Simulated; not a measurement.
# La3InN4 at 4 levels of theory: results, times and hardware

The system is a crystal of composition La3InN4. A run at the HSE06 level (8 atoms, 4×4×4 k mesh) took 6.3 min, on 4 threads of an Arm Neoverse V1.

Cell: 8 atoms, space group Cm, edges of 6.973, 6.973 and 7.141 Å, angles of 121°, 121° and 33.2°, 20.06 Å³ per atom. Single points with forces, stress and bands on a path, computed with an electronic-structure code. Settings: no spin polarisation. Hardware for each run: 4 threads of an Arm Neoverse V1.
- PBE (plane waves to 420 eV with PAW; 8×8×4 mesh): 28 s; gap 0.74 eV, pressure 1.0 GPa, largest force 0.211 eV/Å
- r²SCAN (plane waves to 500 eV with PAW; 8×8×4 mesh): 48 s; gap 1.01 eV, pressure 0.0 GPa, largest force 0.002 eV/Å
- HSE06 (plane waves to 420 eV with PAW; 4×4×4 mesh): 6.3 min; gap 1.68 eV, pressure −1.0 GPa, largest force 0.134 eV/Å
- PBE0 (plane waves to 420 eV with PAW; 4×4×4 mesh): 6.3 min; gap 2.36 eV, pressure −0.9 GPa, largest force 0.126 eV/Å

No ratio to PBE is drawn for r²SCAN, HSE06 or PBE0, since the runs differ in settings.

Starting cell: 8 atoms, space group Cm, edges of 6.997, 6.997 and 7.138 Å, angles of 120.8°, 120.8° and 33.3°, 20.29 Å³ per atom. Relaxation of cell and atoms, computed with an electronic-structure code. Settings: plane waves to 500 eV with PAW; a 6×6×4 k mesh; no spin polarisation. r²SCAN took 2.5 min on 4 threads of an Arm Neoverse V1. Result: relaxed volume 20.06 Å³/atom, gap 1.01 eV.

The HSE06 run was launched with `dft run input.yaml --threads 4 --pin off --max-ram 6451MiB --backend cpu --events-out ev --progress --plain --runs-dir out`.

Each time is the wall time of a single run on a shared host, where other jobs can slow it. The times of the program are those of a development build of December 2026. Gaps are read on the k mesh, which can miss the band edges. The results hold for the settings shown, and need not be converged.
